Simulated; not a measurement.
# What HF and r²SCAN cost for GaPNH

GaPNH has 4 atoms, and is taken here as neutral and with spin multiplicity 1. A run at the r²SCAN-D4/def2-SVP level (69 basis functions) took 1.4 s, on 1 thread of an Arm Neoverse V2. Every run below took under ten seconds.

Neighbour distances: Ga–P 2.62 Å, P–N 1.49 Å, Ga–H 1.77 Å. Single points, computed with an electronic-structure code. Each one ran with 1 thread of an Arm Neoverse V2.

| Method | Basis | Energy (hartree) | Wall time | Notes |
| --- | --- | --- | --- | --- |
| r²SCAN-D4 | def2-SVP (69 functions) | −2321.02223 | 1.4 s | no search from other starts |
| HF | STO-3G (33 functions) | −2291.94668 | 0.54 s |  |

No ratio is drawn from the two times, since the runs differ in settings.

The r²SCAN-D4/def2-SVP run was launched with `dft run input.yaml --threads 1 --pin off --max-ram 2610MiB --events-out events.jsonl --progress --plain --runs-dir runs`.

Times are wall-clock times, each measured once on a host shared with other jobs, which makes it rough. The program was a development build of December 2026, and later builds may differ in speed. Unless noted, its times include a search for a lower state from other starts. The results hold for the settings shown, and need not be converged.
